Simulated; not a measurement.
# C5H4OSe: results and run times by method

C5H4OSe (SMILES O=c1cccc[se]1) has 11 atoms, and is taken here as neutral and with spin multiplicity 1. A run at the CCSD(T)/def2-SVP level (136 basis functions) took 34 s, on 4 threads of an Arm Neoverse V1.

Neighbour distances: C–Se 1.85 to 1.96 Å, C–O 1.20 Å, C–C 1.36 to 1.45 Å, C–H 1.09 Å. Single points, run with an electronic-structure code. Each run used 4 threads of an Arm Neoverse V1.
- MP2 (def2-TZVPP, 290 functions; 15 frozen orbitals): 9.6 s; energy −2667.72603 hartree, correlation energy −1.28443 hartree
- CCSD(T) (def2-SVP, 136 functions; 15 frozen orbitals): 34 s; energy −2666.97262 hartree, correlation energy −1.13489 hartree

No cost ratio is given, since the runs differ in settings.

Another geometry was used too. Neighbour distances: C–Se 1.86 to 1.98 Å, C–O 1.20 Å, C–C 1.35 to 1.43 Å, C–H 1.08 Å. Single point, computed with an electronic-structure code. Settings: def2-SVP (136 functions); no search from other starts. r²SCAN-D4 took 2.5 s on 4 threads of an Arm Neoverse V1. Result: energy −2669.05380 hartree.

The CCSD(T)/def2-SVP run was launched with `dft run input.yaml --threads 4 --pin off --max-ram 7830MiB --events-out events.jsonl --progress --plain --runs-dir runs`.

Each time is the wall time of a single run on a host shared with other jobs, which makes it rough. The times of the program are those of a development build of December 2026. Unless noted, its times include a search for a lower state from other starts. Results belong to these settings; their convergence is not shown here.
